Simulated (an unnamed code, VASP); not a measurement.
# MgAuI3: results and run times by method

The system is a crystal of composition MgAuI3. A relaxation of cell and atoms at the r²SCAN+rVV10 level (10 atoms, 4×4×4 k mesh) finished in 4.8 min in the unnamed code, on 4 threads of an Arm Neoverse N1.

Starting cell: 10 atoms, space group I4/mcm, edges of 7.784 Å, angles of 116.6°, 116.6° and 96.1°, 34.87 Å³ per atom. Relaxation of cell and atoms, computed with the unnamed code. Settings: plane waves to 500 eV with PAW; a 4×4×4 k mesh; no spin polarisation. r²SCAN+rVV10 took 4.8 min on 4 threads of an Arm Neoverse N1. Result: relaxed volume 40.39 Å³/atom, gap 0.46 eV.

The cell is the same as at the start above. Single point with forces and stress, computed with VASP 6.6.1. Settings: plane waves to 600 eV with PAW (Au, I, Mg); a 4×4×4 k mesh; no spin polarisation; PBEsol. Result: no gap, pressure −0.1 GPa.

The r²SCAN+rVV10 run was launched with `dft run input.yaml --threads 4 --pin off --max-ram 4608MiB --backend cpu --events-out ev --progress --plain --runs-dir out`.

Times are wall-clock times, each measured once on a host shared with other jobs, which makes it rough. The unnamed code was a development build of December 2026, and later builds may differ in speed. Gaps are read on the k mesh, which can miss the band edges. The results hold for the settings shown, and need not be converged.
